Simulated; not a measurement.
# The cost of calculations on C2H8OSi

C2H8OSi (SMILES C[SiH2]CO) has 12 atoms, and is taken here as neutral and with spin multiplicity 1. A run at the CCSD(T)/def2-TZVPP level (247 basis functions) needed 1.7 min, on 4 threads of an Arm Neoverse V1.

Neighbour distances include: Si–C 1.87 to 1.89 Å, C–O 1.43 Å, Si–H 1.49 Å, O–H 0.96 Å. Single points, computed with an electronic-structure code. Each run used 4 threads of an Arm Neoverse V1.

| Method | Basis | Energy (hartree) | Correlation energy (hartree) | HOMO–LUMO gap (eV) | Dipole (D) | Wall time | Notes |
| --- | --- | --- | --- | --- | --- | --- | --- |
| BLYP-D4 | def2-TZVPP (247 functions) | −445.75798 | – | 5.70 | – | 1.8 s |  |
| revPBE-D4 | def2-TZVPP (247 functions) | −445.72398 | – | 5.80 | – | 1.9 s |  |
| B97M-V | def2-TZVPP (247 functions) | −445.71463 | – | 6.42 | – | 8.0 s |  |
| r²SCAN-D4 | def2-TZVPP (247 functions) | −445.69654 | – | 6.63 | 0.75 | 4.3 s | also forces |
| BHLYP-D4 | def2-TZVPP (247 functions) | −445.73009 | – | 10.30 | – | 2.6 s |  |
| HSE06-D4 | def2-TZVPP (247 functions) | −445.49745 | – | 7.36 | – | 2.8 s |  |
| PBE0-D4 | def2-TZVPP (247 functions) | −445.51334 | – | 8.14 | – | 2.5 s |  |
| PBE-QIDH | def2-TZVPP (247 functions) | −445.40192 | – | – | – | 4.6 s | 8 frozen orbitals |
| MP2 | def2-QZVPP (481 functions) | −445.05168 | −0.77682 | – | – | 19 s | 8 frozen orbitals |
| RPA@PBE | def2-TZVPP (247 functions) | −445.44101 | −1.23011 | – | – | 4.6 s | 8 frozen orbitals |
| CCSD(T) | def2-TZVPP (247 functions) | −445.05828 | −0.80005 | – | – | 1.7 min | 8 frozen orbitals |

On like hardware and at like settings, PBE-QIDH/def2-TZVPP took about 2.6 times as long as BLYP-D4/def2-TZVPP, RPA@PBE/def2-TZVPP about 2.6 times and CCSD(T)/def2-TZVPP about 59 times. No ratio to BLYP-D4/def2-TZVPP is drawn for r²SCAN-D4/def2-TZVPP or MP2/def2-QZVPP, since the runs differ in settings.

The CCSD(T)/def2-TZVPP run was launched with `dft run in.yaml --threads 4 --pin off --events-out ev --progress --plain --max-ram 10444MiB`.

Times are wall-clock times, each measured once on a host shared with other jobs, which makes it rough. The times of the program are those of a development build of December 2026. Unless noted, its times include a search for a lower state from other starts. Results belong to these settings; their convergence is not shown here.
